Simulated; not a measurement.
# SiP2H2F at 2 levels of theory: results, times and hardware

SiP2H2F (SMILES F[Si]=PP) has 6 atoms, and is taken here as neutral and with spin multiplicity 2. A run at the r²SCAN-D4/def2-SVP level (78 basis functions) finished in 2.4 s, on 1 thread of an Intel Xeon 6975P-C (Granite Rapids).

Neighbour distances: P–P 2.12 Å, Si–P 2.19 Å, Si–F 1.64 Å, P–H 1.39 Å. Single points, run with an electronic-structure code. Settings: unrestricted. Each one ran with 1 thread of an Intel Xeon 6975P-C (Granite Rapids).

| Method | Basis | Energy (hartree) | Wall time | Notes |
| --- | --- | --- | --- | --- |
| r²SCAN-D4 | def2-SVP (78 functions) | −1072.72919 | 2.4 s | no search from other starts |
| HF | STO-3G (34 functions) | −1058.58531 | 0.40 s |  |

No ratio is drawn from the two times, since the runs differ in settings. ⟨S²⟩ of the unrestricted determinant reaches 0.92, against 0.75 for a pure spin state.

The r²SCAN-D4/def2-SVP run was launched with `dft run input.yaml --threads 1 --pin off --max-ram 2610MiB --events-out events.jsonl --progress --plain --runs-dir runs`.

Each time is the wall time of a single run on a host shared with other jobs, which makes it rough. The times of the program are those of a development build of December 2026. Unless noted, its times include a search for a lower state from other starts. The results hold for the settings shown, and need not be converged.
